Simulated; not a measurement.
The cost of calculations on C2H3FSi2

C2H3FSi2 (SMILES F[SiH2]C1=[Si]=C1) has 8 atoms, and is taken here as neutral and with spin multiplicity 3, which need not be its ground state. A run at the PBE0/def2-TZVPD level (227 basis functions) finished in 61 s, on 1 thread of an Arm Neoverse V2. Every run below took under five minutes.

Neighbour distances include: Si–F 1.63 Å, Si–C 1.83 to 1.86 Å, C–C 1.35 Å, Si–H 1.49 Å. Single point, run with an electronic-structure code. Settings: def2-TZVPD (227 functions); unrestricted. PBE0 took 61 s on 1 thread of an Arm Neoverse V2. Result: energy −756.37494 hartree.

Another geometry was used too. Neighbour distances include: Si–F 1.62 Å, Si–C 1.86 to 1.92 Å, C–C 1.35 Å, Si–H 1.46 Å. Single point, computed with an electronic-structure code. Settings: def2-SVP (93 functions); unrestricted; no search from other starts. r²SCAN-D4 took 9.0 s on 1 thread of an Arm Neoverse V2. Result: energy −756.25027 hartree.

The PBE0/def2-TZVPD run was launched with:
    dft run input.yaml --threads 1 --pin off --max-ram 2610MiB --events-out events.jsonl --progress --plain --runs-dir runs

Each time is the wall time of a single run on a host shared with other jobs, which makes it rough. The times of the program are those of a development build of December 2026. Unless noted, its times include a search for a lower state from other starts. The results hold for the settings shown, and need not be converged.
